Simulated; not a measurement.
# The cost of calculations on Sc2N2

Sc2N2 has 4 atoms, and is taken here as neutral and with spin multiplicity 3, which need not be its ground state. A run at the RPA@PBE/def2-TZVP level (152 basis functions) finished in 5.5 s, on 4 threads of an Arm Neoverse V2, building on an earlier run.

Neighbour distances: Sc–Sc 2.90 Å, Sc–N 1.90 Å. Single points, computed with an electronic-structure code. Settings: unrestricted; no search from other starts. Hardware for each run: 4 threads of an Arm Neoverse V2.

| Method | Basis | Energy (hartree) | Correlation energy (hartree) | Wall time | Notes |
| --- | --- | --- | --- | --- | --- |
| LDA | def2-TZVP (152 functions) | −1626.22029 | – | 1.5 s | started from an earlier run |
| PBE-D4 | def2-TZVP (152 functions) | −1630.39486 | – | 3.1 s | started from an earlier run |
| r²SCAN-D4 | def2-TZVP (152 functions) | −1630.81547 | – | 8.5 s | started from an earlier run |
| HF | STO-3G (46 functions) | −1611.75686 | – | 0.40 s |  |
| BHLYP-D4 | def2-TZVP (152 functions) | −1630.80668 | – | 12 s | started from an earlier run |
| PBE0-D4 | def2-TZVP (152 functions) | −1630.41671 | – | 7.0 s | started from an earlier run |
| r²SCANh-D4 | def2-TZVP (152 functions) | −1630.78385 | – | 9.5 s | started from an earlier run |
| RPA@PBE | def2-TZVP (152 functions) | −1629.80532 | −1.53933 | 5.5 s | 12 frozen orbitals; started from an earlier run |

No ratio to PBE-D4/def2-TZVP is drawn for the higher levels, because of a start from an earlier run. ⟨S²⟩ of the unrestricted determinant reaches 2.97, against 2.00 for a pure spin state.

The RPA@PBE/def2-TZVP run was launched with `dft run in.yaml --threads 4 --pin off --events-out ev --progress --plain --max-ram 3916MiB`.

Each time is the wall time of a single run on a shared host, where other jobs can slow it. The program was a development build of December 2026, and later builds may differ in speed. Results belong to these settings; their convergence is not shown here.
